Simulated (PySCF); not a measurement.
# What M06 and M06-2X cost for C4H7O3

C4H7O3 (SMILES [O]C1CCOCO1) has 14 atoms, and is taken here as neutral and with spin multiplicity 2. A run at the M06-2X/def2-TZVP level (259 basis functions) needed 1.7 min in PySCF, on 1 thread of an Arm Neoverse V2. Every run below took under five minutes.

Neighbour distances: C–O 1.28 to 1.42 Å, C–C 1.53 to 1.60 Å, C–H 1.09 to 1.12 Å. Single points, computed with PySCF 2.14.0 (with in-house routines). Settings: unrestricted; density fitting. Each run used 1 thread of an Arm Neoverse V2.

| Method | Basis | Energy (hartree) | Dipole (D) | Wall time |
| --- | --- | --- | --- | --- |
| M06 | def2-SVP (133 functions) | −381.71519 | 1.78 | 14 s |
| M06-2X | def2-TZVP (259 functions) | −382.21696 | 1.76 | 1.7 min |

No ratio is drawn from the two times, since the runs differ in settings.

Times are wall-clock times, each measured once on a host shared with other jobs, which makes it rough. The results hold for the settings shown, and need not be converged.
